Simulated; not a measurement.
# How long does HSE06 take for ScSi17N23?

The system is a supercell of composition ScSi17N23 with a charge of −1 per cell. A run at the HSE06 level (41 atoms, 1×1×1 shifted k mesh) needed 18 s, on one NVIDIA GB300 GPU and 8 threads of an Arm Neoverse V2.

Cell: 41 atoms, edges of 7.625, 7.625 and 8.731 Å, angles of 90°, 90° and 120°, 10.72 Å³ per atom. Single points with forces, populations and analysis of states, computed with an electronic-structure code. Settings: a 1×1×1 shifted k mesh; spin-polarised; symmetry off. Each one ran with one NVIDIA GB300 GPU and 8 threads of an Arm Neoverse V2.

| Method | Basis | Gap (eV) | Largest force (eV/Å) | Net moment (μB) | Wall time |
| --- | --- | --- | --- | --- | --- |
| r²SCAN | PAW, 500 eV | 1.23 | 0.408 | 1.00 | 6.1 s |
| HSE06 | PAW, 420 eV | 1.85 | 0.404 | 1.00 | 18 s |

No cost ratio is given, since the runs differ in settings.

Times are wall-clock times, each measured once on a shared host, where other jobs can slow it. Other jobs may have used the GPU too. The times of the program are those of a development build of December 2026. With spin, its times can include a search for a lower state. Gaps lie between the cell's highest filled and lowest empty level on the k mesh. The 1×1×1 mesh is coarse, and a denser one would cost more. The results hold for the settings shown, and need not be converged.
